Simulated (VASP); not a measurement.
# What PBE and r²SCAN cost for Fe2Cd

The system is a crystal of composition Fe2Cd. A run at the r²SCAN level (3 atoms, 6×6×3 k mesh) finished in 3.3 min in VASP, with 1 MPI rank on an Intel Xeon Platinum 8488C (Sapphire Rapids).

Cell: 3 atoms, space group P-3m1, edges of 3.594, 3.594 and 5.869 Å, angles of 90°, 90° and 120°, 21.89 Å³ per atom. Single points with forces, stress and populations, run with VASP 6.6.1. Settings: a 6×6×3 k mesh; spin-polarised. Each run used 1 MPI rank on an Intel Xeon Platinum 8488C (Sapphire Rapids).

| Method | Basis | Gap (eV) | Pressure (GPa) | Largest force (eV/Å) | Wall time | Notes |
| --- | --- | --- | --- | --- | --- | --- |
| PBE | PAW (Cd, Fe), 600 eV | none | 2.1 | 2.070 | 66 s | also fields on a grid |
| r²SCAN | PAW (Cd, Fe), 660 eV | none | 2.2 | 2.056 | 3.3 min |  |

No cost ratio is given, since the runs differ in settings. The forces show that the atoms are well away from equilibrium. The time of r²SCAN includes a first step with PBE, which took 58 s.

Each step of the r²SCAN run was launched with `mpirun -np 1 vasp_std > vasp.out`.

Times are wall-clock times, each measured once on a shared host, where other jobs can slow it. Results belong to these settings; their convergence is not shown here.
